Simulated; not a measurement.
# C5H15O5Ta at 2 levels of theory: results, times and hardware

C5H15O5Ta has 26 atoms, and is taken here as neutral and with spin multiplicity 1. A run at the ωB97M-V/def2-TZVPP level (576 basis functions) finished in 4.9 s, on one NVIDIA H100 GPU and 5 threads of an AMD EPYC 7R13 (Zen 3). Every run below took under a minute.

Neighbour distances: Ta–O 1.82 to 1.92 Å, Ta–C 3.02 to 3.05 Å, C–O 1.38 to 1.39 Å, C–H 1.10 Å. Single point with forces, run with an electronic-structure code. Settings: def2-TZVPP (576 functions); core potential. ωB97M-V took 4.9 s on one NVIDIA H100 GPU and 5 threads of an AMD EPYC 7R13 (Zen 3). Result: energy −632.83738 hartree, dipole 0.83 D.

Neighbour distances at the start: Ta–O 2.18 to 2.60 Å, Ta–C 2.86 to 2.99 Å, C–O 1.37 to 1.41 Å, C–H 1.05 to 1.16 Å. Geometry optimisation, run with an electronic-structure code. Settings: def2-SVP (247 functions); core potential. PBE-D4 took 29 s on one NVIDIA H100 GPU and 11 threads of an AMD EPYC 7R13 (Zen 3). Result: energy −631.86161 hartree, dipole 1.46 D.

Times are wall-clock times, each measured once on a host shared with other jobs, which makes it rough. Other jobs may have used the GPU too. The program was a development build of December 2026, and later builds may differ in speed. Unless noted, its times include a search for a lower state from other starts. The results hold for the settings shown, and need not be converged.
